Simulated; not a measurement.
# Timings for BSiH5O2F2: PBE and B3LYP

BSiH5O2F2 has 11 atoms, and is taken here as neutral and with spin multiplicity 1. A geometry optimisation at the B3LYP-D4/def2-SVP level (113 basis functions) finished in 55 s, on 2 threads of an Intel Xeon 6975P-C (Granite Rapids).

Neighbour distances at the start include: Si–O 1.69 Å, B–F 1.32 Å, B–O 1.42 Å, Si–H 1.49 Å. No bond of normal length joins BSiH3OF2 and H2O, which come within 2.27 Å. Geometry optimisation, run with an electronic-structure code. Settings: def2-SVP (113 functions). B3LYP-D4 took 55 s on 2 threads of an Intel Xeon 6975P-C (Granite Rapids). Result: energy −667.35478 hartree, dipole 2.96 D.

Neighbour distances at the start include: Si–O 1.70 Å, B–F 1.34 Å, B–O 1.39 Å, Si–H 1.50 Å. No bond of normal length joins BSiH3OF2 and H2O, which come within 2.21 Å. Geometry optimisation, computed with an electronic-structure code. Settings: def2-SVP (113 functions). PBE-D4 took 31 s on 4 threads of an Intel Xeon Platinum 8259CL (Cascade Lake). Result: energy −666.77375 hartree, dipole 3.58 D.

The B3LYP-D4 run was launched with `dft run input.yaml --threads 2 --pin off --max-ram 3072MiB --backend cpu --events-out ev --progress --plain --runs-dir out`.

Each time is the wall time of a single run on a host shared with other jobs, which makes it rough. The program was a development build of December 2026, and later builds may differ in speed. Unless noted, its times include a search for a lower state from other starts. Results belong to these settings; their convergence is not shown here.
